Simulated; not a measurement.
# What HF and r²SCAN cost for CH6NOS

CH6NOS (SMILES C[NH2+]SO) has 10 atoms, and is taken here with a charge of +1 and with spin multiplicity 1. A run at the r²SCAN-D4/def2-SVP level (90 basis functions) needed 1.5 s, on 1 thread of an Intel Xeon Platinum 8488C (Sapphire Rapids).

Neighbour distances include: S–O 1.59 Å, N–S 1.89 Å, C–N 1.47 Å, O–H 0.97 Å. Single points, run with an electronic-structure code. Each one ran with 1 thread of an Intel Xeon Platinum 8488C (Sapphire Rapids).

| Method | Basis | Energy (hartree) | Wall time | Notes |
| --- | --- | --- | --- | --- |
| r²SCAN-D4 | def2-SVP (90 functions) | −569.19889 | 1.5 s | no search from other starts |
| HF | STO-3G (30 functions) | −561.44484 | 0.16 s |  |

No ratio is drawn from the two times, since the runs differ in settings.

The r²SCAN-D4/def2-SVP run was launched with `dft run input.yaml --threads 1 --pin off --max-ram 2610MiB --events-out events.jsonl --progress --plain --runs-dir runs`.

Each time is the wall time of a single run on a host shared with other jobs, which makes it rough. The times of the program are those of a development build of December 2026. Unless noted, its times include a search for a lower state from other starts. Results belong to these settings; their convergence is not shown here.
